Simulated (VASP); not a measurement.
# BeSi at 3 levels of theory: results, times and hardware

The system is a periodic cell of composition BeSi. A run at the r²SCAN level (2 atoms, 15×15×15 k mesh) finished in 18 min in VASP, with 1 MPI rank on an AMD EPYC (Zen 5).

Cell: 2 atoms, edges of 2.966 Å, angles of 90°, 13.04 Å³ per atom. Single points with forces and stress, run with VASP 6.6.1. Settings: no spin polarisation.
- PBE (plane waves to 520 eV with PAW (Be, Si); 9×9×9 mesh): 18 s with 1 MPI rank on an Intel Xeon 6975P-C (Granite Rapids); no gap, pressure −8.5 GPa, largest force 0.095 eV/Å
- PBEsol (plane waves to 600 eV with PAW (Be, Si); 15×15×15 mesh): 2.9 min with 1 MPI rank on an AMD EPYC (Zen 5); no gap, pressure −10.7 GPa, largest force 0.104 eV/Å
- r²SCAN (plane waves to 660 eV with PAW (Be, Si); 15×15×15 mesh): 18 min with 1 MPI rank on an AMD EPYC (Zen 5); no gap, pressure −11.2 GPa, largest force 0.115 eV/Å

No ratio to PBE is drawn for r²SCAN, since the runs differ in hardware and settings. The time of r²SCAN includes a first step with PBE, which took 4.2 min.

Each step of the r²SCAN run was launched with `mpirun -np 1 vasp_std > vasp.out`.

Times are wall-clock times, each measured once on a shared host, where other jobs can slow it. The results hold for the settings shown, and need not be converged.
